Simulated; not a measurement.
C4H9BF2S: results and run times by method

C4H9BF2S (SMILES CSC(C)CB(F)F) has 17 atoms, and is taken here as neutral and with spin multiplicity 1. A run at the CCSD(T)/def2-SVP level (161 basis functions) needed 65 s, on 4 threads of an Arm Neoverse V1. Every run below took under five minutes.

Neighbour distances include: C–S 1.82 to 1.85 Å, B–F 1.32 to 1.33 Å, C–C 1.53 to 1.54 Å, B–C 1.57 Å. Single points, computed with an electronic-structure code. Hardware for each run: 4 threads of an Arm Neoverse V1.

Method   Basis                       Energy (hartree)  Correlation energy (hartree)  Wall time  Notes
MP2      def2-TZVPP (385 functions)  −779.57824        −1.46488                      13 s       12 frozen orbitals
CCSD(T)  def2-SVP (161 functions)    −778.78350        −1.25768                      65 s       12 frozen orbitals

No ratio is drawn from the two times, since the runs differ in settings.

Another geometry was used too. Neighbour distances include: C–S 1.82 to 1.86 Å, B–F 1.33 to 1.34 Å, C–C 1.52 to 1.53 Å, B–C 1.61 Å. Single point, run with an electronic-structure code. Settings: def2-SVP (161 functions); no search from other starts. r²SCAN-D4 took 2.2 s on 4 threads of an Arm Neoverse V1. Result: energy −780.06670 hartree.

The CCSD(T)/def2-SVP run was launched with:
    dft run input.yaml --threads 4 --pin off --max-ram 7830MiB --events-out events.jsonl --progress --plain --runs-dir runs

Times are wall-clock times, each measured once on a host shared with other jobs, which makes it rough. The program was a development build of December 2026, and later builds may differ in speed. Unless noted, its times include a search for a lower state from other starts. The results hold for the settings shown, and need not be converged.
